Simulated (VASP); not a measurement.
# The cost of calculations on Ga10Al6Sb16

The system is an interface cell of composition Ga10Al6Sb16. A run at the r²SCAN level (32 atoms, 4×3×1 k mesh) took 63 min in VASP, with 1 MPI rank on an AMD EPYC (Zen 5).

Cell: 32 atoms, edges of 4.323, 6.113 and 34.719 Å, angles of 90°. Single point with forces and stress, computed with VASP 6.6.1. Settings: plane waves to 440 eV with PAW (Al, Ga_d, Sb); a 4×3×1 k mesh; no spin polarisation. r²SCAN took 63 min with 1 MPI rank on an AMD EPYC (Zen 5). Result: gap 0.81 eV, largest force 0.018 eV/Å.

The time of r²SCAN includes a first step with PBE, which took 11 min.

Another structure of this composition: 32 atoms, edges of 4.323, 6.113 and 34.745 Å, angles of 90°. Single point with forces and stress, computed with VASP 6.6.1. Settings: plane waves to 400 eV with PAW (Al, Ga_d, Sb); a 6×4×1 k mesh; no spin polarisation. PBEsol took 19 min with 1 MPI rank on an AMD EPYC (Zen 5). Result: gap 0.36 eV, largest force 0.177 eV/Å.

Each step of the r²SCAN run was launched with `mpirun -np 1 vasp_std > vasp.out`.

Times are wall-clock times, each measured once on a shared host, where other jobs can slow it. Gaps lie between the cell's highest filled and lowest empty level on the k mesh. Results belong to these settings; their convergence is not shown here.
